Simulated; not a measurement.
# What r²SCANh and PBE0 cost for TiH3O3F

TiH3O3F has 8 atoms, and is taken here with a charge of −1 and with spin multiplicity 2. A run at the PBE0/def2-TZVPD level (235 basis functions) finished in 9.6 s, on 2 threads of an Intel Xeon 6975P-C (Granite Rapids). Every run below took under five minutes.

Neighbour distances: Ti–F 1.75 Å, Ti–O 1.77 to 1.78 Å, O–H 0.96 Å. Single point, run with an electronic-structure code. Settings: def2-TZVPD (235 functions); unrestricted; no search from other starts. PBE0 took 9.6 s on 2 threads of an Intel Xeon 6975P-C (Granite Rapids). Result: energy −1176.63040 hartree.

Another geometry was used too. Neighbour distances: Ti–F 1.77 Å, Ti–O 1.79 Å, O–H 0.96 Å. Single point, computed with an electronic-structure code. Settings: aug-cc-pVDZ (178 functions); unrestricted. r²SCANh-D3(BJ)-ATM took 83 s on 4 threads of an Arm Neoverse V1. Result: energy −1176.90568 hartree.

The PBE0/def2-TZVPD run was launched with `dft run input.yaml --threads 2 --pin off --max-ram 5220MiB --events-out events.jsonl --progress --plain --runs-dir runs`.

Times are wall-clock times, each measured once on a host shared with other jobs, which makes it rough. The program was a development build of December 2026, and later builds may differ in speed. Unless noted, its times include a search for a lower state from other starts. The results hold for the settings shown, and need not be converged.
